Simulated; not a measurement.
# What HF and r²SCAN cost for CH5BFSi

CH5BFSi (SMILES BC[SiH]F) has 9 atoms, and is taken here as neutral and with spin multiplicity 2. A run at the r²SCAN-D4/def2-SVP level (85 basis functions) took 2.1 s, on 2 threads of an Arm Neoverse V1. Every run below took under ten seconds.

Neighbour distances include: Si–F 1.63 Å, Si–C 1.91 Å, B–C 1.55 Å, Si–H 1.46 Å. Single points, computed with an electronic-structure code. Settings: unrestricted. Each run used 2 threads of an Arm Neoverse V1.

| Method | Basis | Energy (hartree) | Wall time | Notes |
| --- | --- | --- | --- | --- |
| r²SCAN-D4 | def2-SVP (85 functions) | −454.95098 | 2.1 s | no search from other starts |
| HF | STO-3G (29 functions) | −448.29421 | 0.14 s |  |

No ratio is drawn from the two times, since the runs differ in settings.

The r²SCAN-D4/def2-SVP run was launched with `dft run input.yaml --threads 2 --pin off --max-ram 4350MiB --events-out events.jsonl --progress --plain --runs-dir runs`.

Each time is the wall time of a single run on a host shared with other jobs, which makes it rough. The times of the program are those of a development build of December 2026. Unless noted, its times include a search for a lower state from other starts. Results belong to these settings; their convergence is not shown here.
